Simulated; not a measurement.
# LiAlSi3H8: results and run times by method

LiAlSi3H8 has 13 atoms, and is taken here as neutral and with spin multiplicity 1. A run at the r²SCAN-D4/def2-SVP level (121 basis functions) needed 2.5 s, on 2 threads of an Intel Xeon at 2.7 GHz. Every run below took under ten seconds.

Neighbour distances include: Si–Si 2.31 to 2.36 Å, Al–Si 2.40 Å, Li–Si 2.62 Å, Li–Al 2.84 Å. No bond of normal length joins LiAlSi3H7 and H, which come within 2.15 Å. Single points, run with an electronic-structure code. Hardware for each run: 2 threads of an Intel Xeon at 2.7 GHz.

| Method | Basis | Energy (hartree) | Wall time | Notes |
| --- | --- | --- | --- | --- |
| r²SCAN-D4 | def2-SVP (121 functions) | −1122.69993 | 2.5 s | no search from other starts |
| HF | STO-3G (49 functions) | −1107.72547 | 0.49 s |  |

No cost ratio is given, since the runs differ in settings.

The r²SCAN-D4/def2-SVP run was launched with `dft run input.yaml --threads 2 --pin off --max-ram 4350MiB --events-out events.jsonl --progress --plain --runs-dir runs`.

Times are wall-clock times, each measured once on a shared host, where other jobs can slow it. The program was a development build of December 2026, and later builds may differ in speed. Unless noted, its times include a search for a lower state from other starts. The results hold for the settings shown, and need not be converged.
